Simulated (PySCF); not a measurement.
# C2H3F3O2Si: results and run times by method

C2H3F3O2Si (SMILES O=C([SiH2]O)C(F)(F)F) has 11 atoms, and is taken here as neutral and with spin multiplicity 1. An NMR calculation at the PBE0/pcSseg-1 level (158 basis functions) finished in 32 s in PySCF, on 1 thread of an Arm Neoverse N1.

Neighbour distances include: Si–O 1.65 Å, Si–C 1.94 Å, C–F 1.32 to 1.33 Å, C–O 1.21 Å. NMR calculations, computed with PySCF 2.14.0 (with in-house routines). Settings: density fitting. Hardware for each run: 1 thread of an Arm Neoverse N1.

| Method | Basis | Mean C shielding (ppm) | Mean H shielding (ppm) | HOMO–LUMO gap (eV) | Wall time | Notes |
| --- | --- | --- | --- | --- | --- | --- |
| PBE0 | pcSseg-1 (158 functions) | 7.6 | 27.01 | 5.79 | 32 s | also field gradients |
| mPW1PW91 | pcSseg-2 (337 functions) | 0.1 | 27.00 | 5.74 | 2.0 min |  |

No ratio is drawn from the two times, since the runs differ in settings.

Times are wall-clock times, each measured once on a shared host, where other jobs can slow it. The results hold for the settings shown, and need not be converged.
